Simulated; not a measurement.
# HfTi2Ge3 at 2 levels of theory: results, times and hardware

The system is a crystal of composition HfTi2Ge3. A run at the r²SCAN level (12 atoms, 4×4×8 k mesh) took 89 s, on 1 thread of an Intel Xeon Platinum 8375C (Ice Lake).

Cell: 12 atoms, space group Cmcm, edges of 7.381, 7.381 and 3.771 Å, angles of 90°, 90° and 83.3°, 17.00 Å³ per atom. Single points with forces and stress, run with an electronic-structure code. Settings: a 4×4×8 k mesh; no spin polarisation. Each run used 1 thread of an Intel Xeon Platinum 8375C (Ice Lake).

| Method | Basis | Gap (eV) | Pressure (GPa) | Largest force (eV/Å) | Wall time | Notes |
| --- | --- | --- | --- | --- | --- | --- |
| PBE | PAW, 420 eV | none | 0.0 | 0.008 | 3.0 min | also bands on a path, DOS, populations and fields on a grid |
| r²SCAN | PAW, 500 eV | none | −2.4 | 0.047 | 89 s |  |

No ratio is drawn from the two times, since the runs differ in settings.

The r²SCAN run was launched with `dft run input.yaml --threads 1 --pin off --max-ram 2560MiB --backend cpu --events-out ev --progress --plain --runs-dir out`.

Each time is the wall time of a single run on a shared host, where other jobs can slow it. The times of the program are those of a development build of December 2026. Results belong to these settings; their convergence is not shown here.
